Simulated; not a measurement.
# What HF and r²SCAN cost for C4H9GeN

C4H9GeN (SMILES C=NC1[CH2][GeH2][CH2]1) has 15 atoms, and is taken here as neutral and with spin multiplicity 1. A run at the r²SCAN-D4/def2-SVP level (147 basis functions) took 2.1 s, on 4 threads of an Arm Neoverse V1. Every run below took under ten seconds.

Neighbour distances include: Ge–C 1.98 Å, C–N 1.25 to 1.43 Å, C–C 1.54 Å, Ge–H 1.51 Å. Single points, computed with an electronic-structure code. Each one ran with 4 threads of an Arm Neoverse V1.
- r²SCAN-D4 (def2-SVP, 147 functions; no search from other starts): 2.1 s; energy −2288.98493 hartree
- HF (STO-3G, 52 functions): 0.22 s; energy −2260.32412 hartree

No ratio is drawn from the two times, since the runs differ in settings.

The r²SCAN-D4/def2-SVP run was launched with `dft run input.yaml --threads 4 --pin off --max-ram 7830MiB --events-out events.jsonl --progress --plain --runs-dir runs`.

Times are wall-clock times, each measured once on a host shared with other jobs, which makes it rough. The program was a development build of December 2026, and later builds may differ in speed. Unless noted, its times include a search for a lower state from other starts. Results belong to these settings; their convergence is not shown here.
